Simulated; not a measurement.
# Timings for NiN4H12: PBE, CCSD(T) and more

NiN4H12 has 17 atoms, and is taken here with a charge of +2 and with spin multiplicity 1. A run at the CCSD(T)/def2-SVP level (147 basis functions) needed 58 s, on 4 threads of an Intel Xeon Platinum 8375C (Ice Lake), building on an earlier run. Every run below took under a minute.

Neighbour distances: Ni–N 1.95 Å, N–H 1.03 Å. Single points, run with an electronic-structure code. Settings: no search from other starts; started from an earlier run. Each run used 4 threads of an Intel Xeon Platinum 8375C (Ice Lake).

| Method | Basis | Energy (hartree) | Correlation energy (hartree) | HOMO–LUMO gap (eV) | Wall time | Notes |
| --- | --- | --- | --- | --- | --- | --- |
| LDA | def2-TZVP (241 functions) | −1729.68791 | – | 1.60 | 1.6 s |  |
| PBE-D4 | def2-TZVP (241 functions) | −1733.70133 | – | 1.65 | 2.8 s |  |
| r²SCAN-D4 | def2-TZVP (241 functions) | −1734.06832 | – | 2.07 | 4.9 s | also forces |
| HF | STO-3G (50 functions) | −1711.58252 | – | 7.92 | 1.1 s |  |
| B3LYP-D4 | def2-TZVP (241 functions) | −1734.26703 | – | 4.92 | 3.9 s |  |
| LC-ωPBE | def2-TZVP (241 functions) | −1733.87872 | – | 10.63 | 3.3 s |  |
| PBE0-D4 | def2-TZVP (241 functions) | −1733.70247 | – | 5.73 | 4.0 s |  |
| MP2 | def2-TZVP (241 functions) | −1732.75436 | −1.49152 | – | 9.0 s | 9 frozen orbitals |
| RPA@PBE | def2-TZVP (241 functions) | −1733.41823 | −2.31585 | – | 6.5 s | 9 frozen orbitals |
| CCSD(T) | def2-SVP (147 functions) | −1732.01981 | −1.20880 | – | 58 s | 9 frozen orbitals |

No ratio to PBE-D4/def2-TZVP is drawn for the higher levels, because of different settings or a start from an earlier run.

The CCSD(T)/def2-SVP run was launched with `dft run in.yaml --threads 4 --pin off --events-out ev --progress --plain --max-ram 8704MiB`.

Times are wall-clock times, each measured once on a shared host, where other jobs can slow it. The times of the program are those of a development build of December 2026. The results hold for the settings shown, and need not be converged.
